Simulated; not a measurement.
# BGeBrF2 at 4 levels of theory: results, times and hardware

BGeBrF2 (SMILES [F][Ge][B](F)Br) has 5 atoms, and is taken here as neutral and with spin multiplicity 1. A run at the CCSD(T)/def2-SVP level (106 basis functions) finished in 14 s, on 2 threads of an Intel Xeon at 2.7 GHz.

Neighbour distances: Ge–F 1.78 Å, B–Br 1.96 Å, B–Ge 2.16 Å, B–F 1.31 Å. Single points, run with an electronic-structure code. Each one ran with 2 threads of an Intel Xeon at 2.7 GHz.

| Method | Basis | Energy (hartree) | Correlation energy (hartree) | HOMO–LUMO gap (eV) | Dipole (D) | Wall time | Notes |
| --- | --- | --- | --- | --- | --- | --- | --- |
| PBE0 | def2-TZVPD (228 functions) | −4875.10986 | – | 3.97 | 1.90 | 11 s | also forces |
| MP2 | def2-TZVPP (189 functions) | −4872.62956 | −1.08594 | – | – | 8.1 s | 21 frozen orbitals |
| CCSD(T) | def2-SVP (106 functions) | −4871.58960 | −0.91067 | – | – | 14 s | 21 frozen orbitals |

No ratio to PBE0/def2-TZVPD is drawn for MP2/def2-TZVPP or CCSD(T)/def2-SVP, since the runs differ in settings.

Another geometry was used too. Neighbour distances: Ge–F 1.82 Å, B–Br 1.89 Å, B–Ge 2.23 Å, B–F 1.31 Å. Single point, computed with an electronic-structure code. Settings: def2-SVP (106 functions); no search from other starts. r²SCAN-D4 took 1.6 s on 2 threads of an Intel Xeon at 2.7 GHz. Result: energy −4874.92504 hartree.

The CCSD(T)/def2-SVP run was launched with `dft run input.yaml --threads 2 --pin off --max-ram 4350MiB --events-out events.jsonl --progress --plain --runs-dir runs`.

Times are wall-clock times, each measured once on a host shared with other jobs, which makes it rough. The times of the program are those of a development build of December 2026. Unless noted, its times include a search for a lower state from other starts. The results hold for the settings shown, and need not be converged.
